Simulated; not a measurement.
What PBE and HSE06 cost for CuZn35O35

The system is a supercell of composition CuZn35O35 with a charge of +1 per cell. A run at the HSE06 level (71 atoms, 1×1×1 k mesh) took 3.0 min, on 8 threads of an Intel Xeon Platinum 8259CL (Cascade Lake), building on an earlier run. Every run below took under five minutes.

Cell: 71 atoms, edges of 9.840, 9.840 and 10.588 Å, angles of 90°, 90° and 120°, 12.50 Å³ per atom. Single points with forces, run with an electronic-structure code. Settings: no spin polarisation. Hardware for each run: 8 threads of an Intel Xeon Platinum 8259CL (Cascade Lake).

Method  Basis                         k mesh         Gap (eV)  Largest force (eV/Å)  Wall time  Notes
PBE     PAW (an earlier set), 420 eV  2×2×2 shifted  0.44      0.398                 79 s       started from an earlier run; also populations and analysis of states
r²SCAN  PAW (an earlier set), 500 eV  2×2×2 shifted  0.55      0.632                 1.9 min
HSE06   PAW (an earlier set), 420 eV  1×1×1          1.15      0.760                 3.0 min    started from an earlier run; also populations and analysis of states

No ratio to PBE is drawn for r²SCAN or HSE06, since the runs differ in settings.

The HSE06 run was launched with:
    dft run input.yaml --threads 8 --pin off --max-ram 19783MiB --backend cpu --events-out ev --progress --plain --runs-dir out

Times are wall-clock times, each measured once on a shared host, where other jobs can slow it. The times of the program are those of a development build of December 2026. Gaps lie between the cell's highest filled and lowest empty level on the k mesh. The 1×1×1 mesh is coarse, and a denser one would cost more. The results hold for the settings shown, and need not be converged.
